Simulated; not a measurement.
# Timings for CH7B3O: PBE, PBE0 and more

CH7B3O has 12 atoms, and is taken here with a charge of +1 and with spin multiplicity 2. A run at the PBE0-D4/def2-TZVP level (197 basis functions) finished in 7.5 s, on 4 threads of an Arm Neoverse V2, building on an earlier run. Every run below took under a minute.

Neighbour distances: C–O 1.13 Å, B–C 1.53 Å, B–B 1.76 to 1.84 Å, B–H 1.21 to 1.33 Å. Single points, computed with an electronic-structure code. Settings: def2-TZVP (197 functions); unrestricted; no search from other starts; started from an earlier run. Hardware for each run: 4 threads of an Arm Neoverse V2.
- PBE-D4: 3.2 s; energy −191.48532 hartree
- r²SCAN-D4: 12 s; energy −191.62298 hartree
- PBE0-D4: 7.5 s; energy −191.49094 hartree

No ratio to PBE-D4 is drawn for r²SCAN-D4 or PBE0-D4, because of a start from an earlier run.

The PBE0-D4 run was launched with `dft run in.yaml --threads 4 --pin off --events-out ev --progress --plain --max-ram 3916MiB`.

Each time is the wall time of a single run on a host shared with other jobs, which makes it rough. The program was a development build of December 2026, and later builds may differ in speed. The results hold for the settings shown, and need not be converged.
